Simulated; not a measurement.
Si3Se4: results and run times by method

Si3Se4 has 7 atoms, and is taken here with a charge of +1 and with spin multiplicity 2. A run at the MP2/def2-SVP level (182 basis functions) finished in 9.5 s, on 4 threads of an AMD EPYC 9B45 (Zen 5), building on an earlier run. Every run below took under a minute.

Neighbour distances: Si–Se 2.08 to 2.56 Å. Single points, run with an electronic-structure code. Settings: unrestricted; no search from other starts. Each one ran with 4 threads of an AMD EPYC 9B45 (Zen 5).

Method     Basis                      Energy (hartree)  Correlation energy (hartree)  Wall time  Notes
PBE-D4     def2-SVP (182 functions)   −10471.29344      –                             2.3 s      started from an earlier run
r²SCAN-D4  def2-TZVP (303 functions)  −10474.49808      –                             11 s       started from an earlier run; also forces
HF         6-31G (147 functions)      −10464.36965      –                             6.5 s
B3LYP-D4   6-31G (147 functions)      −10473.13992      –                             4.8 s
PBE0-D4    def2-SVP (182 functions)   −10471.65133      –                             7.0 s      started from an earlier run
MP2        def2-SVP (182 functions)   −10465.73525      −1.15993                      9.5 s      51 frozen orbitals; started from an earlier run

At the same numerical settings on the same kind of machine, B3LYP-D4/6-31G took about 0.73 times as long as HF/6-31G. A ratio under one can come from fewer iterations or a quieter host. No ratio to HF/6-31G is drawn for PBE0-D4/def2-SVP or MP2/def2-SVP, since the runs differ in settings. ⟨S²⟩ of the unrestricted determinant reaches 1.12, against 0.75 for a pure spin state.

The MP2/def2-SVP run was launched with:
    dft run in.yaml --threads 4 --pin off --events-out ev --progress --plain --max-ram 6963MiB

Times are wall-clock times, each measured once on a host shared with other jobs, which makes it rough. The times of the program are those of a development build of December 2026. Results belong to these settings; their convergence is not shown here.
